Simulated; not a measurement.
# What PBEsol and r²SCAN cost for PtI2

The system is a crystal of composition PtI2. A relaxation of cell and atoms at the r²SCAN+rVV10 level (6 atoms, 6×6×2 k mesh) finished in 2.2 min, on 2 threads of an Arm Neoverse V2. Every run below took under ten minutes.

Starting cell: 6 atoms, space group P6_3mc, edges of 4.017, 4.017 and 11.915 Å, angles of 90°, 90° and 120°, 27.75 Å³ per atom. Relaxation of cell and atoms, run with an electronic-structure code. Settings: plane waves to 500 eV with PAW; a 6×6×2 k mesh; no spin polarisation. r²SCAN+rVV10 took 2.2 min on 2 threads of an Arm Neoverse V2. Result: relaxed volume 28.70 Å³/atom, no gap.

Starting cell: 6 atoms, space group P1, edges of 4.033, 4.050 and 12.048 Å, angles of 90.8°, 89.7° and 120.3°, 28.33 Å³ per atom. Relaxation of cell and atoms, computed with an electronic-structure code. Settings: plane waves to 420 eV with PAW; a 6×6×2 k mesh; no spin polarisation. PBEsol took 9.0 min on 2 threads of an Arm Neoverse V2. Result: relaxed volume 34.76 Å³/atom, gap 0.80 eV.

The r²SCAN+rVV10 run was launched with `dft run input.yaml --threads 2 --pin off --max-ram 2211MiB --backend cpu --events-out ev --progress --plain --runs-dir out`.

Times are wall-clock times, each measured once on a host shared with other jobs, which makes it rough. The times of the program are those of a development build of December 2026. Gaps are read on the k mesh, which can miss the band edges. Results belong to these settings; their convergence is not shown here.
